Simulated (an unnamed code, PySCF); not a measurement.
# What r²SCAN and CCSD(T) cost for C5H10S2

C5H10S2 (SMILES CCC1SCCS1) has 17 atoms, and is taken here as neutral and with spin multiplicity 1. A run at the CCSD(T)/def2-SVP level (156 basis functions) took 34 s in the unnamed code, on 4 threads of an Arm Neoverse V2.

Neighbour distances: C–S 1.82 to 1.85 Å, C–C 1.52 to 1.53 Å, C–H 1.10 to 1.11 Å. Single points, computed with the unnamed code. Each one ran with 4 threads of an Arm Neoverse V2.

| Method | Basis | Energy (hartree) | Correlation energy (hartree) | Wall time | Notes |
| --- | --- | --- | --- | --- | --- |
| MP2 | def2-TZVPP (379 functions) | −991.53007 | −1.21853 | 11 s | 15 frozen orbitals |
| CCSD(T) | def2-SVP (156 functions) | −990.91279 | −1.09208 | 34 s | 15 frozen orbitals |

No ratio is drawn from the two times, since the runs differ in settings.

Another geometry was used too. Neighbour distances: C–S 1.81 to 1.84 Å, C–C 1.51 to 1.52 Å, C–H 1.10 Å. TDDFT calculation with polarisability, computed with PySCF 2.14.0 (with in-house routines). Settings: def2-SVPD (234 functions); density fitting; continuum solvent, benzene; CAM-B3LYP (6 singlets). Result: lowest singlet excitation 5.14 eV, HOMO–LUMO gap 8.83 eV.

Another geometry was used too. Neighbour distances: C–S 1.82 to 1.84 Å, C–C 1.51 to 1.52 Å, C–H 1.09 Å. Single point, run with the unnamed code. Settings: def2-SVP (156 functions); no search from other starts. r²SCAN-D4 took 2.2 s on 4 threads of an Arm Neoverse V2. Result: energy −992.37275 hartree.

The CCSD(T)/def2-SVP run was launched with `dft run input.yaml --threads 4 --pin off --max-ram 7830MiB --events-out events.jsonl --progress --plain --runs-dir runs`.

Each time is the wall time of a single run on a shared host, where other jobs can slow it. The unnamed code was a development build of December 2026, and later builds may differ in speed. Unless noted, its times include a search for a lower state from other starts. The results hold for the settings shown, and need not be converged.
